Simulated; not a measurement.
Rh3Si2 at 2 levels of theory: results, times and hardware

The system is a crystal of composition Rh3Si2. A relaxation of cell and atoms at the r²SCAN level (5 atoms, 12×12×8 k mesh) took 3.6 min, on 1 thread of an Arm Neoverse V1. Every run below took under five minutes.

Starting cell: 5 atoms, space group P-3m1, edges of 3.992, 3.992 and 5.112 Å, angles of 90°, 90° and 120°, 14.11 Å³ per atom. Relaxations of cell and atoms, computed with an electronic-structure code. Settings: a 12×12×8 k mesh; no spin polarisation. Each run used 1 thread of an Arm Neoverse V1.

Method  Basis        Relaxed volume (Å³/atom)  Gap (eV)  Wall time
PBE     PAW, 420 eV  14.11                     none      68 s
r²SCAN  PAW, 500 eV  13.78                     none      3.6 min

No ratio is drawn from the two times, since the runs differ in settings.

The r²SCAN run was launched with:
    dft run input.yaml --threads 1 --pin off --max-ram 2560MiB --backend cpu --events-out ev --progress --plain --runs-dir out

Times are wall-clock times, each measured once on a shared host, where other jobs can slow it. The program was a development build of December 2026, and later builds may differ in speed. Results belong to these settings; their convergence is not shown here.
